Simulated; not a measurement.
What r²SCAN and PBE0 cost for GeSi3H10O

GeSi3H10O (SMILES O[SiH2][SiH]([SiH3])[GeH3]) has 15 atoms, and is taken here as neutral and with spin multiplicity 3, which need not be its ground state. A run at the PBE0/def2-SVPD level (213 basis functions) took 69 s, on 2 threads of an Arm Neoverse N1. Every run below took under five minutes.

Neighbour distances include: Ge–Si 2.38 Å, Si–Si 2.35 Å, Si–O 1.67 Å, Ge–H 1.54 Å. Single point, computed with an electronic-structure code. Settings: def2-SVPD (213 functions); unrestricted. PBE0 took 69 s on 2 threads of an Arm Neoverse N1. Result: energy −3025.27147 hartree.

Another geometry was used too. Neighbour distances include: Ge–Si 2.35 Å, Si–Si 2.32 to 2.33 Å, Si–O 1.63 Å, Ge–H 1.50 Å. Single point, computed with an electronic-structure code. Settings: def2-SVP (150 functions); unrestricted; no search from other starts. r²SCAN-D4 took 19 s on 2 threads of an Arm Neoverse N1. Result: energy −3025.83940 hartree.

The PBE0/def2-SVPD run was launched with:
    dft run input.yaml --threads 2 --pin off --max-ram 5220MiB --events-out events.jsonl --progress --plain --runs-dir runs

Each time is the wall time of a single run on a shared host, where other jobs can slow it. The times of the program are those of a development build of December 2026. Unless noted, its times include a search for a lower state from other starts. The results hold for the settings shown, and need not be converged.
